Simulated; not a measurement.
# SiN2H5 at 2 levels of theory: results, times and hardware

SiN2H5 (SMILES [NH-][SiH2]N) has 8 atoms, and is taken here with a charge of −1 and with spin multiplicity 1. A geometry optimisation at the PBE0-D4/def2-SVP level (71 basis functions) needed 51 s, on 1 thread of an Arm Neoverse V1. Every run below took under five minutes.

Neighbour distances at the start: Si–N 1.65 to 1.80 Å, Si–H 1.49 to 1.55 Å, N–H 1.01 to 1.02 Å. Geometry optimisations, run with an electronic-structure code. Settings: def2-SVP (71 functions).

| Method | Energy (hartree) | Wall time | Hardware |
| --- | --- | --- | --- |
| PBE | −401.55066 | 87 s | 1 thread, Intel Xeon at 2.5 GHz (Skylake/Cascade Lake) |
| PBE0-D4 | −401.59147 | 51 s | 1 thread, Arm Neoverse V1 |

No cost ratio is given, since the runs differ in hardware.

The PBE0-D4 run was launched with `dft run input.yaml --threads 1 --pin off --max-ram 2048MiB --backend cpu --events-out ev --progress --plain --runs-dir out`.

Each time is the wall time of a single run on a host shared with other jobs, which makes it rough. The times of the program are those of a development build of December 2026. Unless noted, its times include a search for a lower state from other starts. The results hold for the settings shown, and need not be converged.
